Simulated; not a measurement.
The cost of calculations on ZnSnO3

The system is a crystal of composition ZnSnO3. A run at the HSE06 level (10 atoms, 4×4×4 k mesh) finished in 2.5 min, on 4 threads of an Arm Neoverse V1. Every run below took under five minutes.

Cell: 10 atoms, space group R-3, edges of 5.597 Å, angles of 56.5°, 11.40 Å³ per atom. Single points with forces, stress and bands on a path, run with an electronic-structure code. Settings: no spin polarisation. Hardware for each run: 4 threads of an Arm Neoverse V1.

Method  Basis        k mesh  Gap (eV)  Pressure (GPa)  Largest force (eV/Å)  Wall time  Notes
PBE     PAW, 420 eV  6×6×6   1.62      7.5             0.245                 8.1 s
r²SCAN  PAW, 500 eV  6×6×6   2.23      0.0             0.002                 13 s       also fields on a grid
HSE06   PAW, 420 eV  4×4×4   3.38      −0.6            0.251                 2.5 min
PBE0    PAW, 420 eV  4×4×4   4.08      −0.7            0.247                 2.4 min

No ratio to PBE is drawn for r²SCAN, HSE06 or PBE0, since the runs differ in settings.

Starting cell: 10 atoms, space group R-3, edges of 5.681 Å, angles of 56.4°, 11.89 Å³ per atom. Relaxations of cell and atoms, run with an electronic-structure code. Settings: a 6×6×6 k mesh; no spin polarisation. Hardware for each run: 4 threads of an Arm Neoverse V1.

Method  Basis        Relaxed volume (Å³/atom)  Gap (eV)  Wall time  Notes
PBEsol  PAW, 420 eV  11.41                     1.46      39 s       also fields on a grid
r²SCAN  PAW, 500 eV  11.40                     2.23      63 s

No ratio is drawn from the two times, since the runs differ in settings.

The HSE06 run was launched with:
    dft run input.yaml --threads 4 --pin off --max-ram 6451MiB --backend cpu --events-out ev --progress --plain --runs-dir out

Times are wall-clock times, each measured once on a host shared with other jobs, which makes it rough. The times of the program are those of a development build of December 2026. Gaps are read on the k mesh, which can miss the band edges. The results hold for the settings shown, and need not be converged.
